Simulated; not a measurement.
How long does r²SCAN take for GeSi2H5F2?

GeSi2H5F2 (SMILES F[SiH](F)[GeH+][SiH3]) has 10 atoms, and is taken here with a charge of +1 and with spin multiplicity 1. A run at the r²SCAN-D4/def2-SVP level (121 basis functions) finished in 2.6 s, on 2 threads of an Arm Neoverse V2. Every run below took under ten seconds.

Neighbour distances: Ge–Si 2.44 to 2.51 Å, Si–F 1.59 Å, Ge–H 1.57 Å, Si–H 1.44 to 1.47 Å. Single points, run with an electronic-structure code. Each one ran with 2 threads of an Arm Neoverse V2.

Method     Basis                     Energy (hartree)  HOMO–LUMO gap (eV)  Wall time  Notes
r²SCAN-D4  def2-SVP (121 functions)  −2857.72770       2.84                2.6 s      no search from other starts
HF         STO-3G (51 functions)     −2821.80097       –                   0.28 s

No ratio is drawn from the two times, since the runs differ in settings.

The r²SCAN-D4/def2-SVP run was launched with:
    dft run input.yaml --threads 2 --pin off --max-ram 4350MiB --events-out events.jsonl --progress --plain --runs-dir runs

Each time is the wall time of a single run on a host shared with other jobs, which makes it rough. The times of the program are those of a development build of December 2026. Unless noted, its times include a search for a lower state from other starts. Results belong to these settings; their convergence is not shown here.
